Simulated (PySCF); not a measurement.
What ωB97X and PBE0 cost for C3H10O4P

C3H10O4P (SMILES COP(=O)(OC)[OH+]C) has 18 atoms, and is taken here with a charge of +1 and with spin multiplicity 1. A TDDFT calculation at the PBE0/def2-SVPD level (256 basis functions) took 58 s in PySCF, on 1 thread of an Arm Neoverse V1. Every run below took under a minute.

Neighbour distances: P–O 1.46 to 1.82 Å, C–O 1.45 to 1.46 Å, O–H 0.98 Å, C–H 1.10 Å. TDDFT calculation with polarisability, run with PySCF 2.14.0 (with in-house routines). Settings: def2-SVPD (256 functions); density fitting. PBE0 (6 singlets) took 58 s on 1 thread of an Arm Neoverse V1. Result: lowest singlet excitation 7.79 eV, HOMO–LUMO gap 9.06 eV.

The geometry is the same as above. Single point, computed with PySCF 2.14.0 (with in-house routines). Settings: def2-TZVP (314 functions); density fitting; continuum solvent, toluene. ωB97X-D3(BJ) took 30 s on 1 thread of an Arm Neoverse V1. Result: energy −762.77050 hartree, HOMO–LUMO gap 13.96 eV.

Each time is the wall time of a single run on a host shared with other jobs, which makes it rough. Results belong to these settings; their convergence is not shown here.
